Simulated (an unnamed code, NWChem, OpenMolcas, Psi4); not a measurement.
CH5BN: results and run times by method

CH5BN has 8 atoms, and is taken here with a charge of +1 and with spin multiplicity 1. A run at the CCSD(T)/def2-SVPD level (100 basis functions) needed 41 s in the unnamed code, on 1 thread of an Arm Neoverse N1.

Neighbour distances: C–N 1.39 Å, B–N 1.33 Å, C–H 1.10 Å, B–H 1.20 to 1.21 Å. Single points, computed with the unnamed code. Settings: def2-SVPD (100 functions). Each one ran with 1 thread of an Arm Neoverse N1.

Method   Energy (hartree)  Correlation energy (hartree)  HOMO–LUMO gap (eV)  Wall time  Notes
BLYP     −120.20047        –                             1.29                10 s
PBE      −120.08387        –                             1.28                9.3 s
r²SCAN   −120.16501        –                             1.64                17 s
HF       −119.44303        –                             11.97               5.1 s
B3LYP    −120.25006        –                             3.21                11 s
PBE0     −120.08539        –                             3.66                10 s
ωB97M-V  −120.16547        –                             8.30                75 s
B2PLYP   −120.10240        –                             –                   17 s       3 frozen orbitals
MP2      −119.82415        −0.38112                      –                   6.3 s      3 frozen orbitals
RPA@PBE  −120.10078        −0.70782                      –                   19 s       3 frozen orbitals
CCSD(T)  −119.89417        −0.45114                      –                   41 s       3 frozen orbitals

With matching settings and hardware, r²SCAN took about 1.8 times as long as PBE, and PBE0 about 1.1 times. No ratio to PBE is drawn for some of the others, because of different settings, searches for a lower state or possibly different loads on the hosts. MP2 gives 84 % of the correlation energy of CCSD(T).

The geometry is the same as above. Single points, run with Psi4 1.11. Settings: def2-SVPD (100 functions).

Method  Energy (hartree)  Correlation energy (hartree)  HOMO–LUMO gap (eV)  Hardware                                               Notes
PBE     −120.08387        –                             1.28                1 thread, Intel Xeon Platinum 8375C (Ice Lake)
r²SCAN  −120.16501        –                             1.64                1 thread, Intel Xeon Platinum 8488C (Sapphire Rapids)  also forces
HF      −119.44303        –                             11.97               1 thread, Intel Xeon Platinum 8488C (Sapphire Rapids)  also forces
PBE0    −120.08539        –                             3.66                1 thread, Intel Xeon Platinum 8175M (Skylake)          also forces
B2PLYP  −120.10238        –                             –                   1 thread, Intel Xeon 6975P-C (Granite Rapids)          3 frozen orbitals; density fitting for correlation
MP2     −119.82415        −0.38112                      –                   1 thread, Intel Xeon Platinum 8488C (Sapphire Rapids)  3 frozen orbitals
MP3     −119.85772        −0.41470                      –                   1 thread, Intel Xeon Platinum 8488C (Sapphire Rapids)  3 frozen orbitals
CCSD    −119.87520        −0.43217                      –                   1 thread, Intel Xeon 6975P-C (Granite Rapids)          3 frozen orbitals

No ratio to PBE is drawn for the higher levels, since the runs differ in hardware and settings. MP2 gives 88 % of the correlation energy of CCSD.

The geometry is the same as above. Single points, computed with OpenMolcas 26.06. Settings: def2-SVPD (100 functions). Each one ran with 1 thread of an Arm Neoverse V1.

Method   Energy (hartree)  Correlation energy (hartree)  HOMO–LUMO gap (eV)  Notes
PBE      −120.08387        –                             1.28
r²SCAN   −120.16501        –                             1.64
HF       −119.44303        –                             11.97
PBE0     −120.08539        –                             3.66
B2PLYP   −120.10240        –                             –                   3 frozen orbitals
MP2      −119.82415        −0.38112                      –                   3 frozen orbitals
CCSD(T)  −119.89417        −0.45114                      –                   3 frozen orbitals; Cholesky decomposition

The geometry is the same as above. Single points, run with NWChem 7.3.0. Settings: def2-SVPD (100 functions). Each one ran with 1 thread of an Intel Xeon 6975P-C (Granite Rapids).

Method   Energy (hartree)  Correlation energy (hartree)  HOMO–LUMO gap (eV)  Notes
PBE      −120.08387        –                             –
HF       −119.44303        –                             –
B3LYP    −120.25006        –                             3.21
MP2      −119.82415        −0.38112                      –                   3 frozen orbitals
CCSD(T)  −119.89417        −0.45114                      –                   3 frozen orbitals

MP2 gives 84 % of the correlation energy of CCSD(T).

The CCSD(T) (unnamed code) run was launched with:
    dft run in.yaml --threads 1 --pin off --max-ram 3480MiB --events-out events.jsonl --progress --plain --runs-dir runs

Each time is the wall time of a single run on a shared host, where other jobs can slow it. The unnamed code was a development build of December 2026, and later builds may differ in speed. Unless noted, its times include a search for a lower state from other starts. Results belong to these settings; their convergence is not shown here.
